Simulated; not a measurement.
# How long does CCSD(T) take for CH6BFN2?

CH6BFN2 has 11 atoms, and is taken here as neutral and with spin multiplicity 1. A run at the CCSD(T)/def2-TZVPP level (239 basis functions) finished in 1.7 min, on 4 threads of a virtual AMD Turin. Every run below took under five minutes.

Neighbour distances include: B–F 1.36 Å, C–N 1.47 Å, B–N 1.33 to 1.61 Å, N–H 1.01 to 1.02 Å. The geometry need not be a minimum. Single points, computed with an electronic-structure code. Each one ran with 4 threads of a virtual AMD Turin.

| Method | Basis | Energy (hartree) | Correlation energy (hartree) | HOMO–LUMO gap (eV) | Wall time | Notes |
| --- | --- | --- | --- | --- | --- | --- |
| LDA | def2-TZVPP (239 functions) | −273.90974 | – | – | 1.3 s |  |
| PBE-D4 | def2-TZVPP (239 functions) | −275.78569 | – | – | 2.0 s |  |
| B97M-V | def2-TZVPP (239 functions) | −276.06022 | – | – | 4.9 s |  |
| r²SCAN-D4 | def2-TZVPP (239 functions) | −275.96193 | – | – | 2.9 s |  |
| HF | STO-3G (31 functions) | −270.81081 | – | – | 0.20 s |  |
| B3LYP-D4 | def2-TZVPP (239 functions) | −276.12731 | – | – | 2.5 s |  |
| PBE0-D4 | def2-TZVPP (239 functions) | −275.80207 | – | 6.40 | 2.2 s |  |
| ωB97M-V | def2-TZVPP (239 functions) | −276.00412 | – | – | 5.5 s |  |
| B2PLYP | def2-TZVPP (239 functions) | −275.90492 | – | – | 4.7 s | 5 frozen orbitals |
| MP2 | def2-QZVPP (465 functions) | −275.61061 | −1.02728 | – | 18 s | 5 frozen orbitals |
| RPA@PBE | def2-TZVPP (239 functions) | −276.03012 | −1.51224 | – | 6.0 s | 5 frozen orbitals |
| CCSD(T) | def2-TZVPP (239 functions) | −275.59020 | −1.01992 | – | 1.7 min | 5 frozen orbitals |

At the same numerical settings on the same kind of machine, B2PLYP/def2-TZVPP took about 2.3 times as long as PBE-D4/def2-TZVPP, RPA@PBE/def2-TZVPP about 3.0 times and CCSD(T)/def2-TZVPP about 50 times. No ratio to PBE-D4/def2-TZVPP is drawn for MP2/def2-QZVPP, since the runs differ in settings.

The CCSD(T)/def2-TZVPP run was launched with `dft run in.yaml --threads 4 --pin off --events-out ev --progress --plain --max-ram 9574MiB`.

Each time is the wall time of a single run on a host shared with other jobs, which makes it rough. The times of the program are those of a development build of December 2026. Unless noted, its times include a search for a lower state from other starts. Results belong to these settings; their convergence is not shown here.
